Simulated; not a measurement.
# C2HF3Sn: results and run times by method

C2HF3Sn has 7 atoms, and is taken here as neutral and with spin multiplicity 1. A run at the r²SCAN-D4/def2-SVP level (101 basis functions) took 1.8 s, on 2 threads of an Arm Neoverse V2. Every run below took under ten seconds.

Neighbour distances: Sn–F 2.09 Å, C–F 1.30 Å, C–C 1.19 Å, C–H 1.05 Å. No bond of normal length joins C2HF and SnF2, which come within 2.85 Å. Single points, run with an electronic-structure code. Hardware for each run: 2 threads of an Arm Neoverse V2.
- r²SCAN-D4 (def2-SVP, 101 functions; no search from other starts; core potential): 1.8 s; energy −590.19977 hartree, HOMO–LUMO gap 4.15 eV
- HF (STO-3G, 53 functions): 0.60 s; energy −6332.61409 hartree

No ratio is drawn from the two times, since the runs differ in settings.

The r²SCAN-D4/def2-SVP run was launched with `dft run input.yaml --threads 2 --pin off --max-ram 5220MiB --events-out events.jsonl --progress --plain --runs-dir runs`.

Times are wall-clock times, each measured once on a shared host, where other jobs can slow it. The times of the program are those of a development build of December 2026. Unless noted, its times include a search for a lower state from other starts. Results belong to these settings; their convergence is not shown here.
